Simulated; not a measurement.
# The cost of calculations on C4H5NOS

C4H5NOS (SMILES N=C1CC(=O)CS1) has 12 atoms, and is taken here as neutral and with spin multiplicity 1. A run at the CCSD(T)/def2-SVP level (127 basis functions) finished in 37 s, on 2 threads of an Arm Neoverse V1. Every run below took under a minute.

Neighbour distances include: C–S 1.79 to 1.82 Å, C–O 1.20 Å, C–N 1.27 Å, C–C 1.51 to 1.53 Å. Single points, run with an electronic-structure code. Each one ran with 2 threads of an Arm Neoverse V1.

| Method | Basis | Energy (hartree) | Correlation energy (hartree) | Wall time | Notes |
| --- | --- | --- | --- | --- | --- |
| MP2 | def2-TZVPP (298 functions) | −682.56838 | −1.23813 | 16 s | 11 frozen orbitals |
| CCSD(T) | def2-SVP (127 functions) | −681.94488 | −1.08486 | 37 s | 11 frozen orbitals |

No cost ratio is given, since the runs differ in settings.

Another geometry was used too. Neighbour distances include: C–S 1.76 to 1.82 Å, C–O 1.20 Å, C–N 1.26 Å, C–C 1.51 Å. Single point, run with an electronic-structure code. Settings: def2-SVP (127 functions); no search from other starts. r²SCAN-D4 took 3.6 s on 2 threads of an Arm Neoverse V1. Result: energy −683.06499 hartree, HOMO–LUMO gap 3.95 eV.

The CCSD(T)/def2-SVP run was launched with `dft run input.yaml --threads 2 --pin off --max-ram 5220MiB --events-out events.jsonl --progress --plain --runs-dir runs`.

Each time is the wall time of a single run on a host shared with other jobs, which makes it rough. The times of the program are those of a development build of December 2026. Unless noted, its times include a search for a lower state from other starts. Results belong to these settings; their convergence is not shown here.
